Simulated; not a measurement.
# What PBEsol and HSE06 cost for MoGa31As32

The system is a supercell of composition MoGa31As32 with a charge of +2 per cell. A run at the HSE06 level (64 atoms, 1×1×1 shifted k mesh) finished in 1.7 min, on one NVIDIA GB200 GPU and 8 threads of an Arm Neoverse V2. Every run below took under five minutes.

Cell: 64 atoms, edges of 11.320 Å, angles of 90°, 22.67 Å³ per atom. Single point with forces, populations and analysis of states, computed with an electronic-structure code. Settings: plane waves to 420 eV with PAW; a 1×1×1 shifted k mesh; spin-polarised; symmetry off. HSE06 took 1.7 min on one NVIDIA GB200 GPU and 8 threads of an Arm Neoverse V2. Result: largest force 0.693 eV/Å.

At one k point in this cell, the results of HSE06 may be off. The forces show that the atoms are well away from equilibrium.

Starting cell: 64 atoms, edges of 11.320 Å, angles of 90°, 22.67 Å³ per atom. Its atoms' positions may differ from those above. Relaxation of the atoms, run with an electronic-structure code. Further output: populations. Settings: plane waves to 420 eV with PAW; a 1×1×1 shifted k mesh; spin-polarised; symmetry off. PBEsol took 11 s on one NVIDIA GB200 GPU and 8 threads of an Arm Neoverse V2. Result: gap 0.01 eV, net moment 1.00 μB.

The HSE06 run was launched with `dft run in.yaml --threads 8 --pin off --max-ram 118750MiB --runs-dir r --events-out ev --progress --plain --backend cuda --devices 0, --max-vram 170GiB`.

Times are wall-clock times, each measured once on a shared host, where other jobs can slow it. Other jobs may have used the GPU too. The program was a development build of December 2026, and later builds may differ in speed. With spin, its times can include a search for a lower state. Gaps lie between the cell's highest filled and lowest empty level on the k mesh. Results belong to these settings; their convergence is not shown here.
